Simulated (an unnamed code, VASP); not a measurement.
# Timings for TiP: PBE, B3LYP and more

The system is a crystal of composition TiP. A run at the B3LYP level (2 atoms, 4×4×4 k mesh) finished in 8.6 s in the unnamed code, on one NVIDIA H100 GPU and 2 threads of an AMD EPYC 7R13 (Zen 3).

Cell: 2 atoms, space group F-43m, edges of 3.925 Å, angles of 60°, 21.38 Å³ per atom. Single points with forces and stress, run with the unnamed code. Settings: no spin polarisation.

| Method | Basis | k mesh | Gap (eV) | Pressure (GPa) | Wall time | Hardware | Notes |
| --- | --- | --- | --- | --- | --- | --- | --- |
| PBE | PAW, 420 eV | 8×8×8 | none | 0.0 | 1.1 s | 1 thread, Intel Xeon at 2.3 GHz |  |
| r²SCAN | PAW, 500 eV | 5×5×5 | none | −0.7 | 0.57 s | 2 threads, AMD EPYC 9R45 (Zen 5) |  |
| HF | PAW, 420 eV | 4×4×4 | none | 3.9 | 9.2 s | 1 × NVIDIA H100 + 2 threads, AMD EPYC 7R13 (Zen 3) |  |
| B3LYP | PAW, 420 eV | 4×4×4 | none | 1.4 | 8.6 s | 1 × NVIDIA H100 + 2 threads, AMD EPYC 7R13 (Zen 3) | also fields on a grid |
| HSE06 | PAW, 420 eV | 4×4×4 | none | −1.6 | 18 s | 1 × NVIDIA H100 + 2 threads, AMD EPYC 7R13 (Zen 3) | also bands on a path |
| PBEsol0 | PAW, 420 eV | 4×4×4 | none | −3.8 | 14 s | 1 × NVIDIA H100 + 2 threads, AMD EPYC 7R13 (Zen 3) |  |

No ratio to PBE is drawn for the higher levels, since the runs differ in hardware and settings.

The starting cell is the same as above. Relaxations of cell and atoms, computed with VASP 6.6.1. Settings: no spin polarisation.

| Method | Basis | k mesh | Relaxed volume (Å³/atom) | Gap (eV) | Hardware |
| --- | --- | --- | --- | --- | --- |
| PBEsol | PAW (P, Ti_sv), 600 eV | 8×8×8 | 20.69 | none | 1 MPI rank, Intel Xeon Platinum 8175M (Skylake) |
| HF | PAW (P, Ti_sv), 500 eV | 4×4×4 | 21.91 | none | 1 MPI rank, Intel Xeon Platinum 8375C (Ice Lake) |
| B3LYP | PAW (P, Ti_sv), 500 eV | 4×4×4 | 21.69 | none | 1 MPI rank, AMD EPYC (Zen 5) |

Each step of the B3LYP (VASP) run was launched with `mpirun -np 1 vasp_std > vasp.out`.

Times are wall-clock times, each measured once on a shared host, where other jobs can slow it. Other jobs may have used the GPU too. The unnamed code was a development build of December 2026, and later builds may differ in speed. The 4×4×4 mesh is coarse, and a denser one would cost more. The results hold for the settings shown, and need not be converged.
